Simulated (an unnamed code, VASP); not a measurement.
# What r²SCAN cost for LiPdCl3

The system is a periodic cell of composition LiPdCl3. A relaxation of cell and atoms at the r²SCAN+rVV10 level (10 atoms, 4×6×4 k mesh) finished in 2.3 min in the unnamed code, on 4 threads of an Arm Neoverse V2.

Starting cell: 10 atoms, space group P-1, edges of 7.215, 6.347 and 6.448 Å, angles of 93.9°, 108.7° and 126.4°, 21.20 Å³ per atom. Relaxation of cell and atoms, run with the unnamed code. Settings: plane waves to 500 eV with PAW; a 4×6×4 k mesh; no spin polarisation. r²SCAN+rVV10 took 2.3 min on 4 threads of an Arm Neoverse V2. Result: relaxed volume 20.82 Å³/atom, gap 1.18 eV.

The cell is the same as at the start above. Single point with forces and stress, run with VASP 6.6.1. Settings: plane waves to 750 eV with PAW (Cl, Li_sv, Pd); a 4×4×4 k mesh; no spin polarisation; PBEsol. Result: gap 1.06 eV, pressure −0.1 GPa, largest force 0.020 eV/Å.

The r²SCAN+rVV10 run was launched with `dft run input.yaml --threads 4 --pin off --max-ram 4608MiB --backend cpu --events-out ev --progress --plain --runs-dir out`.

Times are wall-clock times, each measured once on a host shared with other jobs, which makes it rough. The times of the unnamed code are those of a development build of December 2026. Gaps are read on the k mesh, which can miss the band edges. The results hold for the settings shown, and need not be converged.
